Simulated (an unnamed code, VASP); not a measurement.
The cost of calculations on Al16N15O

The system is a supercell of composition Al16N15O with a charge of −1 per cell. A run at the HSE06 level (32 atoms, 1×1×1 shifted k mesh) took 24 s in the unnamed code, on one NVIDIA H100 GPU and 2 threads of an AMD EPYC 7R13 (Zen 3), building on an earlier run.

Cell: 32 atoms, edges of 6.260, 6.260 and 10.036 Å, angles of 90°, 90° and 120°, 10.65 Å³ per atom. Single points with forces, computed with the unnamed code. Settings: a 1×1×1 shifted k mesh; no spin polarisation. Hardware for each run: one NVIDIA H100 GPU and 2 threads of an AMD EPYC 7R13 (Zen 3).

Method  Basis        Gap (eV)  Largest force (eV/Å)  Wall time  Notes
PBE     PAW, 550 eV  1.56      0.023                 20 s
r²SCAN  PAW, 500 eV  1.82      0.241                 20 s
HSE06   PAW, 420 eV  2.46      0.246                 24 s       started from an earlier run; also populations and analysis of states

No ratio to PBE is drawn for r²SCAN or HSE06, since the runs differ in settings.

Another structure of this composition: 32 atoms, edges of 6.260, 6.260 and 10.035 Å, angles of 90°, 90° and 120°, 10.64 Å³ per atom. Single points with forces and stress, run with VASP 6.6.1. Settings: a 1×1×1 shifted k mesh; no spin polarisation; symmetry off.

Method  Basis                   Largest force (eV/Å)  Hardware                                 Notes
PBE     PAW (Al, N, O), 520 eV  0.032                 1 MPI rank, AMD EPYC 9R45 (Zen 5)
r²SCAN  PAW (Al, N, O), 580 eV  0.249                 1 MPI rank, Intel Xeon (Emerald Rapids)
HSE06   PAW (Al, N, O), 520 eV  0.219                 1 MPI rank, AMD EPYC 9R45 (Zen 5)        PRECFOCK = Fast

Each step of the HSE06 (VASP) run was launched with:
    mpirun -np 1 vasp_std > vasp.out

Times are wall-clock times, each measured once on a shared host, where other jobs can slow it. Other jobs may have used the GPU too. The unnamed code was a development build of December 2026, and later builds may differ in speed. Gaps lie between the cell's highest filled and lowest empty level on the k mesh. The 1×1×1 mesh is coarse, and a denser one would cost more. Results belong to these settings; their convergence is not shown here.
